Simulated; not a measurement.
# How long does HSE06 take for AlAs?

The system is a periodic cell of composition AlAs. A run at the HSE06 level (64 atoms, 1×1×1 shifted k mesh) took 7.6 min, on 7 threads of an Arm Neoverse V2. Every run below took under ten minutes.

Cell: 64 atoms, space group P1, edges of 11.348 Å, angles of 90°, 22.83 Å³ per atom. Single points with forces, populations and analysis of states, run with an electronic-structure code. Settings: plane waves to 420 eV with PAW; a 1×1×1 shifted k mesh; no spin polarisation. Each one ran with 7 threads of an Arm Neoverse V2.

| Method | Gap (eV) | Largest force (eV/Å) | Wall time |
| --- | --- | --- | --- |
| PBE | 2.07 | 5.648 | 20 s |
| HSE06 | 2.78 | 5.867 | 7.6 min |

No cost ratio is given, because of possibly different loads on the hosts. The gap is 0.71 eV wider with HSE06 than with PBE. The forces show that the atoms are well away from equilibrium.

Times are wall-clock times, each measured once on a shared host, where other jobs can slow it. The times of the program are those of a development build of December 2026. Gaps are read on the k mesh, which can miss the band edges. Results belong to these settings; their convergence is not shown here.
